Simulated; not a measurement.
# C20H12ClCrN4: results and run times by method

C20H12ClCrN4 has 38 atoms, and is taken here with a charge of +1 and with spin multiplicity 5, which need not be its ground state. A run at the PBE0-D4/def2-TZVP level (898 basis functions) took 19 s, on one NVIDIA H100 GPU and 2 threads of an AMD EPYC 7R13 (Zen 3). Every run below took under a minute.

Neighbour distances include: Cr–Cl 2.20 Å, Cr–N 2.04 Å, C–N 1.38 Å, C–C 1.37 to 1.45 Å. Single points, run with an electronic-structure code. Settings: def2-TZVP (898 functions); unrestricted; no search from other starts; density fitting. Each one ran with one NVIDIA H100 GPU and 2 threads of an AMD EPYC 7R13 (Zen 3).
- PBE-D4 (started from an earlier run): 17 s; energy −2491.79744 hartree
- revPBE-D4 (started from an earlier run): 19 s; energy −2493.09407 hartree
- r²SCAN-D4 (started from an earlier run): 25 s; energy −2492.78818 hartree
- HF (started from an earlier run): 26 s; energy −2485.25720 hartree
- PBE0-D4: 19 s; energy −2491.87213 hartree

No ratio to PBE-D4 is drawn for r²SCAN-D4 or PBE0-D4, because of different settings or a start from an earlier run. ⟨S²⟩ of the unrestricted determinant reaches 7.55, against 6.00 for a pure spin state.

The PBE0-D4 run was launched with `dft run in.yaml --threads 2 --pin off --events-out ev --progress --plain --max-ram 32768MiB --backend cuda --devices 0, --max-vram 18GiB`.

Times are wall-clock times, each measured once on a host shared with other jobs, which makes it rough. Other jobs may have used the GPU too. The program was a development build of December 2026, and later builds may differ in speed. Results belong to these settings; their convergence is not shown here.
